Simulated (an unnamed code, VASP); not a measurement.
# Sr31O32: results and run times by method

The system is a supercell of composition Sr31O32 with a charge of −2 per cell. A run at the HSE06 level (63 atoms, 1×1×1 shifted k mesh) needed 22 s in the unnamed code, on one NVIDIA GB300 GPU and 8 threads of an Arm Neoverse V2.

Cell: 63 atoms, edges of 10.245 Å, angles of 90°, 17.07 Å³ per atom. Single point with forces, populations and analysis of states, computed with the unnamed code. Settings: plane waves to 420 eV with PAW; a 1×1×1 shifted k mesh; no spin polarisation; symmetry off. HSE06 took 22 s on one NVIDIA GB300 GPU and 8 threads of an Arm Neoverse V2. Result: gap 5.07 eV, largest force 0.039 eV/Å.

The cell is the same as above. Single point with forces and stress, run with VASP 6.6.1. Settings: plane waves to 520 eV with PAW (O, Sr_sv); a 1×1×1 shifted k mesh; no spin polarisation; symmetry off; PBEsol with 1 MPI rank on an AMD EPYC 7R13 (Zen 3). Result: largest force 0.028 eV/Å.

The HSE06 run was launched with `dft run in.yaml --threads 8 --pin off --max-ram 118750MiB --runs-dir r --events-out ev --progress --plain --backend cuda --devices 0,`.

Each time is the wall time of a single run on a shared host, where other jobs can slow it. Other jobs may have used the GPU too. The times of the unnamed code are those of a development build of December 2026. Gaps lie between the cell's highest filled and lowest empty level on the k mesh. The results hold for the settings shown, and need not be converged.
